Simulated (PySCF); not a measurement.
# Timings for C5H7F2N: WP04 and PBE0

C5H7F2N (SMILES FCC1=C(F)CNC1) has 15 atoms, and is taken here as neutral and with spin multiplicity 1. An NMR calculation at the PBE0/pcSseg-1 level (171 basis functions) finished in 19 s in PySCF, on 1 thread of an Arm Neoverse V1. Every run below took under a minute.

Neighbour distances include: C–F 1.34 to 1.38 Å, C–N 1.46 to 1.47 Å, C–C 1.33 to 1.51 Å, N–H 1.01 Å. NMR calculations, computed with PySCF 2.14.0 (with in-house routines). Settings: density fitting. Hardware for each run: 1 thread of an Arm Neoverse V1.
- PBE0 (pcSseg-1, 171 functions): 19 s; mean C shielding 90.9 ppm, mean H shielding 27.76 ppm, HOMO–LUMO gap 7.06 eV
- WP04 (6-31G*, 126 functions; continuum solvent, chloroform; also field gradients): 15 s; mean C shielding 97.8 ppm, mean H shielding 28.88 ppm, HOMO–LUMO gap 6.08 eV

No cost ratio is given, since the runs differ in settings.

Times are wall-clock times, each measured once on a shared host, where other jobs can slow it. The results hold for the settings shown, and need not be converged.
